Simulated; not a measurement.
# C4H7BO at 3 levels of theory: results, times and hardware

C4H7BO (SMILES BC1OC1C=C) has 13 atoms, and is taken here as neutral and with spin multiplicity 1. A run at the CCSD(T)/def2-SVP level (119 basis functions) needed 6.9 s, on 2 threads of an Intel Xeon 6975P-C (Granite Rapids). Every run below took under ten seconds.

Neighbour distances include: C–O 1.40 to 1.44 Å, C–C 1.34 to 1.52 Å, B–C 1.54 Å, C–H 1.09 to 1.10 Å. Single points, computed with an electronic-structure code. Hardware for each run: 2 threads of an Intel Xeon 6975P-C (Granite Rapids).
- MP2 (def2-TZVPP, 284 functions; 6 frozen orbitals): 5.1 s; energy −256.08282 hartree, correlation energy −0.98335 hartree
- CCSD(T) (def2-SVP, 119 functions; 6 frozen orbitals): 6.9 s; energy −255.69252 hartree, correlation energy −0.88479 hartree

No ratio is drawn from the two times, since the runs differ in settings.

Another geometry was used too. Neighbour distances include: C–O 1.38 to 1.42 Å, C–C 1.32 to 1.50 Å, B–C 1.54 Å, C–H 1.08 to 1.09 Å. Single point, computed with an electronic-structure code. Settings: def2-SVP (119 functions); no search from other starts. r²SCAN-D4 took 1.1 s on 2 threads of an Intel Xeon 6975P-C (Granite Rapids). Result: energy −256.26784 hartree, HOMO–LUMO gap 4.03 eV.

The CCSD(T)/def2-SVP run was launched with `dft run input.yaml --threads 2 --pin off --max-ram 5220MiB --events-out events.jsonl --progress --plain --runs-dir runs`.

Each time is the wall time of a single run on a shared host, where other jobs can slow it. The times of the program are those of a development build of December 2026. Unless noted, its times include a search for a lower state from other starts. The results hold for the settings shown, and need not be converged.
